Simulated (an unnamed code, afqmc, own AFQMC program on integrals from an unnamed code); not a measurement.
# What PBE and CCSDT(Q) cost for HfCl

HfCl has 2 atoms, and is taken here with a charge of +1 and with spin multiplicity 3, which need not be its ground state. A run at the CCSDT(Q)/def2-TZVPP level (98 basis functions) took 22 s in the unnamed code, on one NVIDIA H100 GPU and 2 threads of an AMD EPYC 7R13 (Zen 3).

Neighbour distances: Hf–Cl 2.30 Å. Single points, computed with the unnamed code. Settings: unrestricted; core potential.

| Method | Basis | Energy (hartree) | Correlation energy (hartree) | Wall time | Hardware | Notes |
| --- | --- | --- | --- | --- | --- | --- |
| PBE | def2-TZVPP (98 functions) | −507.76394 | – | 4.2 s | 1 × NVIDIA H100 + 2 threads, AMD EPYC 7R13 (Zen 3) |  |
| r²SCAN | def2-TZVPP (98 functions) | −507.92830 | – | 8.0 s | 1 × NVIDIA H100 + 2 threads, AMD EPYC 7R13 (Zen 3) |  |
| HF | def2-TZVPP (98 functions) | −506.76561 | – | 7.0 s | 1 thread, AMD EPYC 7R13 (Zen 3) |  |
| B3LYP | def2-TZVPP (98 functions) | −507.96358 | – | 4.7 s | 1 × NVIDIA H100 + 2 threads, AMD EPYC 7R13 (Zen 3) |  |
| PBE0 | def2-TZVPP (98 functions) | −507.76965 | – | 9.0 s | 1 × NVIDIA H100 + 2 threads, AMD EPYC 7R13 (Zen 3) |  |
| ωB97M-V | def2-TZVPP (98 functions) | −507.82886 | – | 9.5 s | 1 × NVIDIA H100 + 2 threads, AMD EPYC 7R13 (Zen 3) |  |
| B2PLYP | def2-TZVPP (98 functions) | −507.63803 | – | 5.5 s | 1 × NVIDIA H100 + 2 threads, AMD EPYC 7R13 (Zen 3) | 9 frozen orbitals |
| MP2 | def2-SVP (50 functions) | −506.86792 | −0.27147 | 0.84 s | 1 thread, Intel Xeon 6975P-C (Granite Rapids) | 5 frozen orbitals; no search from other starts; also forces |
| RPA@PBE | def2-TZVPP (98 functions) | −507.15008 | −0.41588 | 7.0 s | 1 × NVIDIA H100 + 2 threads, AMD EPYC 7R13 (Zen 3) | 9 frozen orbitals |
| CCSD(T) | def2-TZVPP (98 functions) | −507.02096 | −0.25535 | 30 s | 1 × NVIDIA H100 + 2 threads, AMD EPYC 7R13 (Zen 3) | 9 frozen orbitals |
| CCSD(T) | def2-QZVPP (151 functions) | −507.05669 | −0.27697 | 13 s | 1 × NVIDIA H100 + 2 threads, AMD EPYC 7R13 (Zen 3) | 9 frozen orbitals |
| CCSDT(Q) | def2-TZVPP (98 functions) | −507.02238 | −0.25676 | 22 s | 1 × NVIDIA H100 + 2 threads, AMD EPYC 7R13 (Zen 3) | 9 frozen orbitals |

No ratio to PBE/def2-TZVPP is drawn for the higher levels, because of different hardware or settings or searches for a lower state. CCSDT(Q)/def2-TZVPP lies 1.42 millihartree below CCSD(T)/def2-TZVPP.

The geometry is the same as above. Single point, computed with afqmc (an in-house AFQMC program). Settings: def2-SVP (50 functions); unrestricted; 10 correlated electrons; integrals made beforehand. AFQMC/HF (phaseless, with the HF trial state; statistical error 0.92 millihartree) result: energy −506.78639 hartree.

Another geometry was used too. Neighbour distances: Hf–Cl 2.23 Å. Single points, run with the unnamed code. Settings: core potential.

| Method | Basis | Energy (hartree) | Wall time | Hardware | Notes |
| --- | --- | --- | --- | --- | --- |
| PBE | def2-TZVPP (98 functions) | −507.76562 | 13 s | 1 × NVIDIA H100 + 2 threads, AMD EPYC 7R13 (Zen 3) | unrestricted |
| SC-NEVPT2(2,6) | def2-SVP (50 functions) | −506.75949 | 4.6 s | 1 thread, Arm Neoverse V1 | frozen core; restricted open-shell; also forces |

No cost ratio is given, since the runs differ in hardware and settings.

The CCSDT(Q)/def2-TZVPP run was launched with `dft run in.yaml --threads 2 --pin off --events-out ev --progress --plain --max-ram 16896MiB --backend cuda --devices 0, --max-vram 18GiB`.

Times are wall-clock times, each measured once on a shared host, where other jobs can slow it. Other jobs may have used the GPU too. The unnamed code was a development build of December 2026, and later builds may differ in speed. Unless noted, its times include a search for a lower state from other starts. The results hold for the settings shown, and need not be converged.
